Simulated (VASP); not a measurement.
# TmF2: results and run times by method

The system is a crystal of composition TmF2. A run at the r²SCAN+U level (3 atoms, 6×6×6 k mesh) took 3.9 min in VASP, with 1 MPI rank on an AMD EPYC 9R45 (Zen 5).

Cell: 3 atoms, space group Fm-3m, edges of 4.000 Å, angles of 60°, 15.08 Å³ per atom. Single points with populations, computed with VASP 6.6.1. Settings: spin-polarised.
- PBE (plane waves to 600 eV with PAW (F, Tm); 8×8×8 mesh; also fields on a grid): 1.9 min with 1 MPI rank on an Intel Xeon Platinum 8559C (Emerald Rapids); no gap, pressure −2.0 GPa, net moment 1.08 μB
- PBEsol+U (plane waves to 600 eV with PAW (F, Tm); 6×6×6 mesh; U = 8 eV on Tm): 34 s with 1 MPI rank on an Intel Xeon 6975P-C (Granite Rapids); gap 1.48 eV, pressure −5.5 GPa, net moment 1.00 μB
- r²SCAN+U (plane waves to 520 eV with PAW (F, Tm); 6×6×6 mesh; U = 3 eV on Tm): 3.9 min with 1 MPI rank on an AMD EPYC 9R45 (Zen 5); no gap, pressure −4.8 GPa, net moment 1.01 μB

No ratio to PBE is drawn for r²SCAN+U, since the runs differ in hardware and settings.

Starting cell: 3 atoms, space group Fm-3m, edges of 3.918 Å, angles of 60°, 14.18 Å³ per atom. Relaxation of cell and atoms, computed with VASP 6.6.1. Further output: populations. Settings: plane waves to 800 eV with PAW (F, Tm); a 6×6×6 k mesh; spin-polarised. r²SCAN took 48 min with 1 MPI rank on an Intel Xeon Platinum 8559C (Emerald Rapids). Result: relaxed volume 14.31 Å³/atom, no gap, net moment 1.09 μB.

The time of r²SCAN includes a first relaxation with PBE, which took 30 min.

The r²SCAN+U run was launched with `mpirun -np 1 vasp_std > vasp.out`.

Times are wall-clock times, each measured once on a host shared with other jobs, which makes it rough. Gaps are read on the k mesh, which can miss the band edges. Some runs may not have reached the lowest state. The results hold for the settings shown, and need not be converged.
